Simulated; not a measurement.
# Timings for SiBiH5: PBE, RPA@PBE and more

SiBiH5 has 7 atoms, and is taken here as neutral and with spin multiplicity 3, which need not be its ground state. A run at the RPA@PBE/def2-SVP level (69 basis functions) took 2.1 s, on 4 threads of an Arm Neoverse N1. Every run below took under ten seconds.

Neighbour distances: Si–Bi 2.69 Å, Bi–H 1.81 Å, Si–H 1.49 to 1.50 Å. Single points, computed with an electronic-structure code. Settings: def2-TZVP (117 functions); unrestricted; no search from other starts; core potential. Each one ran with 4 threads of an Arm Neoverse N1.
- PBE-D4 (started from an earlier run): 2.2 s; energy −506.82654 hartree
- r²SCAN-D4 (started from an earlier run): 4.9 s; energy −507.02458 hartree
- PBE0-D4: 3.0 s; energy −506.83124 hartree

No ratio to PBE-D4 is drawn for r²SCAN-D4 or PBE0-D4, because of different settings or a start from an earlier run.

Another geometry was used too. Neighbour distances: Si–Bi 2.82 Å, Bi–H 1.90 Å, Si–H 1.57 Å. The geometry need not be a minimum. Single point, run with an electronic-structure code. Settings: def2-SVP (69 functions); restricted open-shell; no search from other starts; core potential. RPA@PBE (9 frozen orbitals) took 2.1 s on 4 threads of an Arm Neoverse N1. Result: energy −505.53445 hartree, correlation energy −0.44853 hartree.

The RPA@PBE/def2-SVP run was launched with `dft run in.yaml --threads 4 --pin off --events-out ev --progress --plain --max-ram 3916MiB`.

Times are wall-clock times, each measured once on a shared host, where other jobs can slow it. The program was a development build of December 2026, and later builds may differ in speed. Results belong to these settings; their convergence is not shown here.
